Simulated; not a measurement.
# What r²SCAN and PBE0 cost for Si2PH6F

Si2PH6F (SMILES F[SiH2]P[SiH3]) has 10 atoms, and is taken here as neutral and with spin multiplicity 3, which need not be its ground state. A run at the PBE0/def2-TZVPD level (223 basis functions) took 53 s, on 2 threads of an Intel Xeon Platinum 8259CL (Cascade Lake). Every run below took under a minute.

Neighbour distances: Si–P 2.27 to 2.28 Å, Si–F 1.64 Å, P–H 1.44 Å, Si–H 1.50 to 1.51 Å. Single point, run with an electronic-structure code. Settings: def2-TZVPD (223 functions); unrestricted. PBE0 took 53 s on 2 threads of an Intel Xeon Platinum 8259CL (Cascade Lake). Result: energy −1023.26242 hartree.

Another geometry was used too. Neighbour distances: Si–P 2.23 Å, Si–F 1.61 Å, P–H 1.38 Å, Si–H 1.45 to 1.47 Å. Single point, computed with an electronic-structure code. Settings: def2-SVP (98 functions); unrestricted; no search from other starts. r²SCAN-D4 took 4.5 s on 2 threads of an Intel Xeon Platinum 8259CL (Cascade Lake). Result: energy −1023.14997 hartree.

The PBE0/def2-TZVPD run was launched with `dft run input.yaml --threads 2 --pin off --max-ram 4350MiB --events-out events.jsonl --progress --plain --runs-dir runs`.

Each time is the wall time of a single run on a shared host, where other jobs can slow it. The program was a development build of December 2026, and later builds may differ in speed. Unless noted, its times include a search for a lower state from other starts. The results hold for the settings shown, and need not be converged.
